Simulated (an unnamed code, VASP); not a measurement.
# How long does r²SCAN take for Rb2PtTe2?

The system is a crystal of composition Rb2PtTe2. A relaxation of cell and atoms at the r²SCAN+rVV10 level (10 atoms, 4×4×4 k mesh) needed 2.1 min in the unnamed code, on 4 threads of an Arm Neoverse V2.

Starting cell: 10 atoms, space group Cmcm, edges of 8.012, 8.012 and 6.090 Å, angles of 90°, 90° and 117.6°, 34.63 Å³ per atom. Relaxation of cell and atoms, computed with the unnamed code. Settings: plane waves to 500 eV with PAW; a 4×4×4 k mesh; no spin polarisation. r²SCAN+rVV10 took 2.1 min on 4 threads of an Arm Neoverse V2. Result: relaxed volume 34.63 Å³/atom, gap 0.33 eV.

The cell is the same as at the start above. Single point with forces and stress, run with VASP 6.6.1. Settings: plane waves to 500 eV with PAW (Pt, Rb_sv, Te); a 4×4×4 k mesh; no spin polarisation; PBEsol. Result: gap 0.31 eV, pressure 0.0 GPa, largest force 0.005 eV/Å.

The r²SCAN+rVV10 run was launched with `dft run input.yaml --threads 4 --pin off --max-ram 4608MiB --backend cpu --events-out ev --progress --plain --runs-dir out`.

Each time is the wall time of a single run on a shared host, where other jobs can slow it. The unnamed code was a development build of December 2026, and later builds may differ in speed. Gaps are read on the k mesh, which can miss the band edges. Results belong to these settings; their convergence is not shown here.
